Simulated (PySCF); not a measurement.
# ReH2O4: results and run times by method

ReH2O4 has 7 atoms, and is taken here with a charge of +1 and with spin multiplicity 1. A run at the TPSSh level (98 basis functions) took 11 s in PySCF, on 2 threads of an Intel Xeon Platinum 8488C (Sapphire Rapids), building on an earlier run. Every run below took under a minute.

Neighbour distances: Re–O 1.69 to 1.83 Å, O–H 0.99 Å. Single points with forces, run with PySCF 2.14.0. Settings: Re def2-SVP with ECP60, O def2-SVP, H def2-SVP (98 functions); density fitting; started from an earlier run. Each one ran with 2 threads of an Intel Xeon Platinum 8488C (Sapphire Rapids).

| Method | Energy (hartree) | HOMO–LUMO gap (eV) | Wall time |
| --- | --- | --- | --- |
| TPSS | −380.03717 | 4.25 | 10 s |
| r²SCAN | −379.88033 | 4.46 | 11 s |
| HF | −377.57489 | 13.85 | 2.2 s |
| TPSSh | −379.95828 | 5.15 | 11 s |

No ratio to TPSS is drawn for TPSSh, because of a start from an earlier run.

The TPSSh run was launched with `OMP_NUM_THREADS=2 python run.py`.

Each time is the wall time of a single run on a shared host, where other jobs can slow it. Results belong to these settings; their convergence is not shown here.
